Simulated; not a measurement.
# What PBE and HSE06 cost for Rb2PdBr6

The system is a crystal of composition Rb2PdBr6. A run at the HSE06 level (9 atoms, 4×4×4 k mesh) finished in 72 s, on one NVIDIA H100 GPU and 2 threads of an AMD EPYC 7R13 (Zen 3). Every run below took under five minutes.

Cell: 9 atoms, space group Fm-3m, edges of 7.414 Å, angles of 60°, 32.02 Å³ per atom. Single points with forces, stress and bands on a path, computed with an electronic-structure code. Settings: a 4×4×4 k mesh; no spin polarisation.

| Method | Basis | Gap (eV) | Pressure (GPa) | Largest force (eV/Å) | Wall time | Hardware |
| --- | --- | --- | --- | --- | --- | --- |
| PBE | PAW, 420 eV | 0.53 | 1.0 | 0.115 | 4.9 s | 2 threads, Arm Neoverse V2 |
| r²SCAN | PAW, 500 eV | 0.71 | 0.0 | 0.002 | 9.9 s | 2 threads, AMD EPYC 7R13 (Zen 3) |
| HSE06 | PAW, 420 eV | 1.43 | −0.1 | 0.248 | 72 s | 1 × NVIDIA H100 + 2 threads, AMD EPYC 7R13 (Zen 3) |
| PBE0 | PAW, 420 eV | 2.12 | −0.2 | 0.259 | 82 s | 1 × NVIDIA H100 + 2 threads, AMD EPYC 7R13 (Zen 3) |

No ratio to PBE is drawn for r²SCAN, HSE06 or PBE0, since the runs differ in hardware or settings. The gap is 0.90 eV wider with HSE06 than with PBE.

Starting cell: 9 atoms, space group Fm-3m, edges of 7.411 Å, angles of 60°, 31.98 Å³ per atom. Relaxations of cell and atoms, computed with an electronic-structure code. Settings: a 6×6×6 k mesh; no spin polarisation.

| Method | Basis | Relaxed volume (Å³/atom) | Gap (eV) | Wall time | Hardware | Notes |
| --- | --- | --- | --- | --- | --- | --- |
| PBE | PAW, 420 eV | 34.11 | 0.62 | 42 s | 1 thread, Intel Xeon 6975P-C (Granite Rapids) | also fields on a grid |
| r²SCAN | PAW, 500 eV | 31.97 | 0.70 | 2.0 min | 1 thread, Arm Neoverse V1 |  |

No cost ratio is given, since the runs differ in hardware and settings.

The r²SCAN (relaxation) run was launched with `dft run input.yaml --threads 1 --pin off --max-ram 2560MiB --backend cpu --events-out ev --progress --plain --runs-dir out`.

Each time is the wall time of a single run on a host shared with other jobs, which makes it rough. Other jobs may have used the GPU too. The times of the program are those of a development build of December 2026. Gaps are read on the k mesh, which can miss the band edges. The results hold for the settings shown, and need not be converged.
